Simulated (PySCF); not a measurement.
# C5H12NO at 2 levels of theory: results, times and hardware

C5H12NO (SMILES CCC([O-])N(C)C) has 19 atoms, and is taken here with a charge of −1 and with spin multiplicity 1. An NMR calculation at the PBE0/pcSseg-1 level (179 basis functions) took 20 s in PySCF, on 1 thread of an Arm Neoverse V1. Every run below took under a minute.

Neighbour distances: C–O 1.31 Å, C–N 1.43 to 1.53 Å, C–C 1.52 to 1.55 Å, C–H 1.10 to 1.16 Å. NMR calculation, computed with PySCF 2.14.0 (with in-house routines). Settings: pcSseg-1 (179 functions); density fitting. PBE0 took 20 s on 1 thread of an Arm Neoverse V1. Result: mean C shielding 136.6 ppm, mean H shielding 29.55 ppm, HOMO–LUMO gap 5.32 eV.

The geometry is the same as above. Single point, run with PySCF 2.14.0 (with in-house routines). Settings: ma-def2-SVP (186 functions); density fitting; continuum solvent, dichloromethane. ωB97X-D3(BJ) took 13 s on 1 thread of an Arm Neoverse V1. Result: energy −327.73300 hartree, HOMO–LUMO gap 9.27 eV.

Each time is the wall time of a single run on a shared host, where other jobs can slow it. The results hold for the settings shown, and need not be converged.
